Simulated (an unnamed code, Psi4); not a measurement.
# The cost of calculations on BH3S2

BH3S2 has 6 atoms, and is taken here with a charge of −1 and with spin multiplicity 2. A run at the CCSD(T)/aug-cc-pVDZ level (104 basis functions) needed 3.0 min in the unnamed code, on 1 thread of an Arm Neoverse N1.

Neighbour distances: B–S 1.78 to 1.79 Å, S–H 1.34 to 1.35 Å, B–H 1.19 Å. Single points, computed with the unnamed code. Settings: aug-cc-pVDZ (104 functions); unrestricted. Each run used 1 thread of an Arm Neoverse N1.

| Method | Energy (hartree) | Correlation energy (hartree) | Wall time | Notes |
| --- | --- | --- | --- | --- |
| PBE | −822.69610 | – | 76 s |  |
| SVWN5 | −820.04571 | – | 29 s |  |
| r²SCAN | −823.00922 | – | 3.3 min |  |
| HF | −821.52333 | – | 23 s |  |
| B3LYP | −823.12226 | – | 1.7 min |  |
| CAM-B3LYP | −823.07291 | – | 80 s |  |
| PBE0 | −822.76736 | – | 3.1 min |  |
| B2PLYP | −822.76880 | – | 57 s | 11 frozen orbitals |
| MP2 | −821.90551 | −0.38217 | 23 s | 11 frozen orbitals |
| RPA@PBE | −822.16517 | −0.67810 | 2.1 min | 11 frozen orbitals |
| CCSD(T) | −821.96637 | −0.44304 | 3.0 min | 11 frozen orbitals |

No ratio to PBE is drawn for the higher levels, because of different settings or searches for a lower state. The highest filled level lies above zero in at least one run, where the extra charge is then held only by the finite basis. MP2 gives 86 % of the correlation energy of CCSD(T). The T1 diagnostic reaches 0.072, so coupled cluster is less dependable here than usual.

The geometry is the same as above. Single points, computed with Psi4 1.11. Settings: aug-cc-pVDZ (104 functions); unrestricted.

| Method | Energy (hartree) | Notes |
| --- | --- | --- |
| PBE | −822.69610 | also forces |
| r²SCAN | −823.00928 |  |
| PBE0 | −822.75898 |  |

No ratio to PBE is drawn for r²SCAN or PBE0, since the runs differ in hardware or settings. The highest filled level lies above zero in at least one run, where the extra charge is then held only by the finite basis.

The CCSD(T) run was launched with `dft run job.yaml --threads 1 --pin off --max-ram 2610MiB --events-out events.jsonl --progress --plain --runs-dir runs`.

Each time is the wall time of a single run on a shared host, where other jobs can slow it. The unnamed code was a development build of December 2026, and later builds may differ in speed. Unless noted, its times include a search for a lower state from other starts. The results hold for the settings shown, and need not be converged.
